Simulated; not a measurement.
# What PBE and CCSD(T) cost for AsTe3

AsTe3 has 4 atoms, and is taken here as neutral and with spin multiplicity 4, which need not be its ground state. A run at the CCSD(T)/def2-SVP level (110 basis functions) needed 47 s, on 4 threads of an Intel Xeon Platinum 8259CL (Cascade Lake), building on an earlier run.

Neighbour distances: Te–Te 3.38 to 3.39 Å, As–Te 2.59 to 2.60 Å. Single points, computed with an electronic-structure code. Settings: unrestricted; no search from other starts. Each run used 4 threads of an Intel Xeon Platinum 8259CL (Cascade Lake).

| Method | Basis | Energy (hartree) | Correlation energy (hartree) | Wall time | Notes |
| --- | --- | --- | --- | --- | --- |
| BLYP-D4 | def2-TZVP (198 functions) | −3039.94065 | – | 3.4 s | core potential; started from an earlier run |
| PBE-D4 | def2-TZVP (198 functions) | −3039.68576 | – | 3.4 s | core potential; started from an earlier run |
| r²SCAN-D4 | def2-TZVP (198 functions) | −3040.32742 | – | 7.0 s | core potential; started from an earlier run |
| HF | STO-3G (99 functions) | −21850.74247 | – | 6.0 s |  |
| PBE0-D4 | def2-TZVP (198 functions) | −3039.78651 | – | 8.5 s | core potential; started from an earlier run |
| MP2 | def2-TZVP (198 functions) | −3036.86224 | −1.60095 | 14 s | 21 frozen orbitals; core potential; started from an earlier run |
| CCSD(T) | def2-SVP (110 functions) | −3035.54915 | −0.60047 | 47 s | 21 frozen orbitals; core potential; started from an earlier run |

No ratio to PBE-D4/def2-TZVP is drawn for the higher levels, because of different settings or a start from an earlier run.

The CCSD(T)/def2-SVP run was launched with `dft run in.yaml --threads 4 --pin off --events-out ev --progress --plain --max-ram 4787MiB`.

Times are wall-clock times, each measured once on a shared host, where other jobs can slow it. The program was a development build of December 2026, and later builds may differ in speed. Results belong to these settings; their convergence is not shown here.
